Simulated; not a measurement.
# Timings for LaGe5: PBE and r²SCAN

The system is a crystal of composition LaGe5. A relaxation of cell and atoms at the r²SCAN level (6 atoms, 10×10×10 k mesh) took 4.3 min, on 2 threads of an Arm Neoverse V2. Every run below took under five minutes.

Starting cell: 6 atoms, space group Immm, edges of 6.261 Å, angles of 142.8°, 119.2° and 73.5°, 21.14 Å³ per atom. Relaxation of cell and atoms, computed with an electronic-structure code. Settings: plane waves to 500 eV with PAW; a 10×10×10 k mesh; no spin polarisation. r²SCAN took 4.3 min on 2 threads of an Arm Neoverse V2. Result: relaxed volume 21.18 Å³/atom, no gap.

The cell is the same as at the start above. Single point with forces, stress and fields on a grid, run with an electronic-structure code. Settings: plane waves to 420 eV with PAW; an 8×8×8 k mesh; no spin polarisation. PBE took 25 s on 2 threads of an Arm Neoverse V1. Result: no gap, pressure 1.6 GPa, largest force 0.271 eV/Å.

The r²SCAN run was launched with `dft run input.yaml --threads 2 --pin off --max-ram 5120MiB --backend cpu --events-out ev --progress --plain --runs-dir out`.

Times are wall-clock times, each measured once on a shared host, where other jobs can slow it. The program was a development build of December 2026, and later builds may differ in speed. Results belong to these settings; their convergence is not shown here.
